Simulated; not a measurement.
# The cost of calculations on Ti11AlO24

The system is a supercell of composition Ti11AlO24. A run at the r²SCAN level (36 atoms, 3×3×2 k mesh) finished in 1.8 min, on 4 threads of an Arm Neoverse V1.

Cell: 36 atoms, edges of 6.494, 6.494 and 8.872 Å, angles of 90°, 10.39 Å³ per atom. Single point with forces, stress, populations and field gradients, run with an electronic-structure code. Settings: plane waves to 500 eV with PAW; a 3×3×2 k mesh; spin-polarised. r²SCAN took 1.8 min on 4 threads of an Arm Neoverse V1. Result: no gap, pressure −2.2 GPa, largest force 0.080 eV/Å, net moment 0.22 μB.

Cell: 36 atoms, edges of 6.494, 6.494 and 8.872 Å, angles of 90°, 10.39 Å³ per atom. Its atoms' positions may differ from those above. Single point with forces, stress, populations and field gradients, computed with an electronic-structure code. Settings: plane waves to 420 eV with PAW; a 3×3×2 k mesh; spin-polarised. PBE took 34 s on 4 threads of an Intel Xeon 6975P-C (Granite Rapids). Result: no gap, pressure 3.7 GPa, largest force 0.907 eV/Å.

The forces show that the atoms are well away from equilibrium.

The r²SCAN run was launched with `dft run input.yaml --threads 4 --pin off --max-ram 8192MiB --backend cpu --events-out ev --progress --plain --runs-dir out`.

Times are wall-clock times, each measured once on a shared host, where other jobs can slow it. The program was a development build of December 2026, and later builds may differ in speed. With spin, its times can include a search for a lower state. Some runs may not have reached the lowest state. Results belong to these settings; their convergence is not shown here.
